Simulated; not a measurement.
# What HF and r²SCAN cost for BSiN2H3

BSiN2H3 (SMILES BN[Si]#N) has 7 atoms, and is taken here as neutral and with spin multiplicity 1. A run at the r²SCAN-D4/def2-SVP level (75 basis functions) took 6.0 s, on 1 thread of an Intel Xeon at 2.5 GHz (Skylake/Cascade Lake). Every run below took under ten seconds.

Neighbour distances: Si–N 1.56 to 1.71 Å, B–N 1.41 Å, N–H 1.02 Å, B–H 1.17 Å. Single points, run with an electronic-structure code. Hardware for each run: 1 thread of an Intel Xeon at 2.5 GHz (Skylake/Cascade Lake).

| Method | Basis | Energy (hartree) | Wall time | Notes |
| --- | --- | --- | --- | --- |
| r²SCAN-D4 | def2-SVP (75 functions) | −425.26802 | 6.0 s | no search from other starts |
| HF | STO-3G (27 functions) | −419.07198 | 0.94 s |  |

No cost ratio is given, since the runs differ in settings. A busy host probably lengthened the run of r²SCAN-D4/def2-SVP.

The r²SCAN-D4/def2-SVP run was launched with `dft run input.yaml --threads 1 --pin off --max-ram 2610MiB --events-out events.jsonl --progress --plain --runs-dir runs`.

Times are wall-clock times, each measured once on a shared host, where other jobs can slow it. The program was a development build of December 2026, and later builds may differ in speed. Unless noted, its times include a search for a lower state from other starts. The results hold for the settings shown, and need not be converged.
